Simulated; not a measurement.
What B2GP-PLYP and CCSD cost for Si2N2H5Cl

Si2N2H5Cl has 10 atoms, and is taken here with a charge of +1 and with spin multiplicity 2. A run at the CCSD/6-31++G** level (132 basis functions) took 54 s, on 4 threads of an Intel Xeon Platinum 8259CL (Cascade Lake). Every run below took under a minute.

Neighbour distances: Si–Cl 2.18 Å, Si–N 1.64 to 1.85 Å, Si–H 1.46 to 1.48 Å, N–H 1.01 to 1.02 Å. Single point, computed with an electronic-structure code. Settings: 6-31++G** (132 functions); unrestricted. CCSD (17 frozen orbitals) took 54 s on 4 threads of an Intel Xeon Platinum 8259CL (Cascade Lake). Result: energy −1149.62209 hartree, correlation energy −0.67617 hartree.

Another geometry was used too. Neighbour distances: Si–Cl 2.14 Å, Si–N 1.76 to 1.78 Å, Si–H 1.45 to 1.46 Å, N–H 0.95 to 1.12 Å. The geometry need not be a minimum. Single point with forces, run with an electronic-structure code. Settings: cc-pVDZ (107 functions); unrestricted; density fitting. B2GP-PLYP (17 frozen orbitals) took 18 s on 4 threads of an Intel Xeon Platinum 8259CL (Cascade Lake). Result: energy −1150.77875 hartree.

The CCSD/6-31++G** run was launched with:
    dft run in.yaml --threads 4 --pin off --events-out ev --progress --plain --max-ram 10444MiB

Each time is the wall time of a single run on a host shared with other jobs, which makes it rough. The program was a development build of December 2026, and later builds may differ in speed. Unless noted, its times include a search for a lower state from other starts. Results belong to these settings; their convergence is not shown here.
